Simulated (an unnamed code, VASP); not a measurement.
How long does HSE06 take for Cs8Pb8Br24?

The system is a disordered cell of composition Cs8Pb8Br24. A run at the HSE06 level (40 atoms, 1×1×1 k mesh) took 22 s in the unnamed code, on one NVIDIA GB300 GPU and 8 threads of an Arm Neoverse V2.

Cell: 40 atoms, edges of 12.116 Å, angles of 90°, 44.47 Å³ per atom. Single point with forces, populations and analysis of states, computed with the unnamed code. Settings: plane waves to 420 eV with PAW; a 1×1×1 k mesh; no spin polarisation. HSE06 took 22 s on one NVIDIA GB300 GPU and 8 threads of an Arm Neoverse V2. Result: gap 3.92 eV, largest force 0.096 eV/Å.

The cell is the same as above. Single point with forces and stress, computed with VASP 6.6.1. Settings: plane waves to 520 eV with PAW (Br, Cs_sv, Pb_d); a 1×1×1 k mesh; no spin polarisation; PBEsol. Result: gap 3.00 eV, pressure −0.6 GPa, largest force 0.042 eV/Å.

The HSE06 run was launched with:
    dft run in.yaml --threads 8 --pin off --max-ram 118750MiB --runs-dir r --events-out ev --progress --plain --backend cuda --devices 0,

Times are wall-clock times, each measured once on a shared host, where other jobs can slow it. Other jobs may have used the GPU too. The times of the unnamed code are those of a development build of December 2026. Gaps lie between the cell's highest filled and lowest empty level on the k mesh. The results hold for the settings shown, and need not be converged.
